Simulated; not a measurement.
How long does B2PLYP take for C5H14NNbO3?

C5H14NNbO3 has 24 atoms, and is taken here with a charge of −1 and with spin multiplicity 2. A run at the B2PLYP/def2-TZVP level (403 basis functions) finished in 8.0 s, on one NVIDIA H100 GPU and 2 threads of an AMD EPYC 7R13 (Zen 3), building on an earlier run.

Neighbour distances include: Nb–O 1.91 Å, Nb–N 1.77 Å, C–O 1.40 Å, C–N 1.43 Å. Single points, run with an electronic-structure code. Settings: def2-TZVP (403 functions); unrestricted; no search from other starts; density fitting; core potential. Each one ran with one NVIDIA H100 GPU and 2 threads of an AMD EPYC 7R13 (Zen 3).

Method      Energy (hartree)  Wall time  Notes
PBE-D4      −536.15978        4.3 s      started from an earlier run
r²SCAN-D4   −536.45697        4.8 s      started from an earlier run
PBE0-D4     −536.12790        5.5 s
r²SCAN0-D4  −536.33002        5.5 s      started from an earlier run
ωB97M-V     −536.36452        13 s       started from an earlier run
B2PLYP      −536.19361        8.0 s      9 frozen orbitals; started from an earlier run

No ratio to PBE-D4 is drawn for the higher levels, because of different settings or a start from an earlier run. The highest filled level lies above zero in at least one run, where the extra charge is then held only by the finite basis.

The B2PLYP run was launched with:
    dft run in.yaml --threads 2 --pin off --events-out ev --progress --plain --max-ram 20480MiB --backend cuda --devices 0, --max-vram 18GiB

Times are wall-clock times, each measured once on a shared host, where other jobs can slow it. Other jobs may have used the GPU too. The times of the program are those of a development build of December 2026. The results hold for the settings shown, and need not be converged.
